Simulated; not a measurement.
# The cost of calculations on C4H13GaN2O

C4H13GaN2O (SMILES C[N](C)[Ga]([OH])[N](C)C) has 21 atoms, and is taken here as neutral and with spin multiplicity 1. A run at the CCSD(T)/def2-TZVPP level (447 basis functions) needed 28 s, on one NVIDIA H100 GPU and 4 threads of an AMD EPYC 7R13 (Zen 3). Every run below took under a minute.

Neighbour distances include: Ga–O 1.79 Å, Ga–N 1.81 to 1.82 Å, C–N 1.44 Å, O–H 0.96 Å. Single points, computed with an electronic-structure code. Each one ran with one NVIDIA H100 GPU and 4 threads of an AMD EPYC 7R13 (Zen 3).

| Method | Basis | Energy (hartree) | Correlation energy (hartree) | HOMO–LUMO gap (eV) | Dipole (D) | Wall time | Notes |
| --- | --- | --- | --- | --- | --- | --- | --- |
| LDA | def2-TZVPP (447 functions) | −2264.04268 | – | 3.60 | – | 4.9 s |  |
| revPBE-D4 | def2-TZVPP (447 functions) | −2269.80760 | – | 3.83 | – | 4.0 s |  |
| B97M-V | def2-TZVPP (447 functions) | −2269.59975 | – | 4.17 | – | 9.6 s |  |
| r²SCAN-D4 | def2-TZVPP (447 functions) | −2269.80653 | – | 4.31 | 1.65 | 6.5 s | also forces |
| HSE06-D4 | def2-TZVPP (447 functions) | −2269.34668 | – | 5.18 | – | 6.5 s |  |
| PBE0-D4 | def2-TZVPP (447 functions) | −2269.36724 | – | 5.96 | – | 7.5 s |  |
| r²SCAN0-D4 | def2-TZVPP (447 functions) | −2269.74197 | – | 6.32 | – | 4.7 s |  |
| PBE-QIDH | def2-TZVPP (447 functions) | −2268.97581 | – | – | – | 4.1 s | 16 frozen orbitals |
| MP2 | def2-QZVPP (878 functions) | −2268.22309 | −1.94303 | – | – | 14 s | 16 frozen orbitals |
| RPA@PBE | def2-TZVPP (447 functions) | −2268.68723 | −2.57080 | – | – | 9.5 s | 16 frozen orbitals |
| CCSD(T) | def2-TZVPP (447 functions) | −2267.94171 | −1.71893 | – | – | 28 s | 16 frozen orbitals |

No ratio to LDA/def2-TZVPP is drawn for the higher levels, because of different settings or a GPU on a shared host. A busy host probably lengthened the runs of PBE0-D4/def2-TZVPP and RPA@PBE/def2-TZVPP.

The CCSD(T)/def2-TZVPP run was launched with `dft run in.yaml --threads 4 --pin off --events-out ev --progress --plain --max-ram 41984MiB --backend cuda --devices 0, --max-vram 37GiB`.

Each time is the wall time of a single run on a host shared with other jobs, which makes it rough. Other jobs may have used the GPU too. The times of the program are those of a development build of December 2026. Unless noted, its times include a search for a lower state from other starts. The results hold for the settings shown, and need not be converged.
